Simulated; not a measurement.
# Timings for CH2NNa: PBE, CCSD(T) and more

CH2NNa (SMILES N=[CH][Na]) has 5 atoms, and is taken here as neutral and with spin multiplicity 1. A run at the CCSD(T)/def2-TZVPP level (122 basis functions) needed 8.0 s, on 2 threads of an Arm Neoverse V2.

Neighbour distances: Na–C 2.34 Å, C–N 1.28 Å, N–H 1.02 Å, C–H 1.11 Å. Single points, computed with an electronic-structure code. Settings: def2-TZVPP (122 functions). Each one ran with 2 threads of an Arm Neoverse V2.

| Method | Energy (hartree) | Correlation energy (hartree) | HOMO–LUMO gap (eV) | Wall time | Notes |
| --- | --- | --- | --- | --- | --- |
| PBE-D4 | −256.10028 | – | – | 1.1 s |  |
| r²SCAN-D4 | −256.23823 | – | – | 2.1 s |  |
| B3LYP-D4 | −256.34934 | – | – | 1.2 s |  |
| PBE0-D4 | −256.11087 | – | 2.64 | 1.1 s |  |
| ωB97M-V | −256.27356 | – | – | 4.1 s |  |
| CCSD(T) | −255.88079 | −0.58156 | – | 8.0 s | 3 frozen orbitals |

On like hardware and at like settings, r²SCAN-D4 took about 1.9 times as long as PBE-D4, ωB97M-V about 3.7 times and CCSD(T) about 7.3 times.

The CCSD(T) run was launched with `dft run in.yaml --threads 2 --pin off --events-out ev --progress --plain --max-ram 4352MiB`.

Times are wall-clock times, each measured once on a host shared with other jobs, which makes it rough. The times of the program are those of a development build of December 2026. Unless noted, its times include a search for a lower state from other starts. The results hold for the settings shown, and need not be converged.
